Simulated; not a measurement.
# Timings for BH3O2Cl: PBE and PBE0

BH3O2Cl has 7 atoms, and is taken here as neutral and with spin multiplicity 2. A geometry optimisation at the PBE0/def2-SVP level (75 basis functions) finished in 34 s, on 2 threads of an Intel Xeon Platinum 8375C (Ice Lake). Every run below took under five minutes.

Neighbour distances at the start: B–O 1.34 Å, Cl–H 1.34 Å, O–H 0.96 Å. No bond of normal length joins BH2O2 and HCl, which come within 2.38 Å. Geometry optimisation, computed with an electronic-structure code. Settings: def2-SVP (75 functions); unrestricted. PBE0 took 34 s on 2 threads of an Intel Xeon Platinum 8375C (Ice Lake). Result: energy −636.72332 hartree, dipole 1.62 D.

Neighbour distances at the start: B–O 1.36 Å, Cl–H 1.35 Å, O–H 0.97 Å. No bond of normal length joins BH2O2 and HCl, which come within 3.06 Å. Geometry optimisation, run with an electronic-structure code. Settings: def2-SVP (75 functions); unrestricted. PBE took 71 s on 2 threads of an Arm Neoverse V1. Result: energy −636.66376 hartree, dipole 1.19 D.

The PBE0 run was launched with `dft run input.yaml --threads 2 --pin off --max-ram 3072MiB --backend cpu --events-out ev --progress --plain --runs-dir out`.

Times are wall-clock times, each measured once on a host shared with other jobs, which makes it rough. The times of the program are those of a development build of December 2026. Unless noted, its times include a search for a lower state from other starts. The results hold for the settings shown, and need not be converged.
